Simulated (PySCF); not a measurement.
# CH11BNPSi2 at 2 levels of theory: results, times and hardware

CH11BNPSi2 (SMILES BP[SiH2]C[SiH2]N) has 17 atoms, and is taken here as neutral and with spin multiplicity 1. A TDDFT calculation at the PBE0/def2-SVPD level (220 basis functions) finished in 43 s in PySCF, on 1 thread of an Arm Neoverse V1.

Neighbour distances include: Si–P 2.24 Å, Si–N 1.72 Å, B–P 1.82 Å, Si–C 1.90 to 1.91 Å. TDDFT calculations with polarisability, run with PySCF 2.14.0 (with in-house routines). Settings: density fitting. Each one ran with 1 thread of an Arm Neoverse V1.

| Method | Basis | Lowest singlet excitation (eV) | HOMO–LUMO gap (eV) | Wall time | Notes |
| --- | --- | --- | --- | --- | --- |
| B97-2 | 6-31G (88 functions) | 4.33 | 5.17 | 5.2 s | 3 singlets; Tamm–Dancoff |
| PBE0 | def2-SVPD (220 functions) | 4.54 | 5.46 | 43 s | 6 singlets and 2 triplets; also fields on a grid |

No cost ratio is given, since the runs differ in settings.

Times are wall-clock times, each measured once on a shared host, where other jobs can slow it. Results belong to these settings; their convergence is not shown here.
